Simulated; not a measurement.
# GeNHOBr: results and run times by method

GeNHOBr (SMILES [N-]=[Ge]([OH])[Br]) has 5 atoms, and is taken here with a charge of −1 and with spin multiplicity 1. A run at the r²SCAN-D4/def2-SVPD level (130 basis functions) needed 1.9 s, on 2 threads of an Arm Neoverse V2. Every run below took under ten seconds.

Neighbour distances: Ge–Br 2.46 Å, Ge–O 1.87 Å, Ge–N 1.63 Å, O–H 0.95 Å. Single points, computed with an electronic-structure code. Each one ran with 2 threads of an Arm Neoverse V2.

| Method | Basis | Energy (hartree) | Wall time | Notes |
| --- | --- | --- | --- | --- |
| r²SCAN-D4 | def2-SVPD (130 functions) | −4781.04153 | 1.9 s | no search from other starts |
| HF | STO-3G (47 functions) | −4724.39097 | 0.26 s |  |

No ratio is drawn from the two times, since the runs differ in settings.

The r²SCAN-D4/def2-SVPD run was launched with `dft run input.yaml --threads 2 --pin off --max-ram 4350MiB --events-out events.jsonl --progress --plain --runs-dir runs`.

Times are wall-clock times, each measured once on a host shared with other jobs, which makes it rough. The program was a development build of December 2026, and later builds may differ in speed. Unless noted, its times include a search for a lower state from other starts. The results hold for the settings shown, and need not be converged.
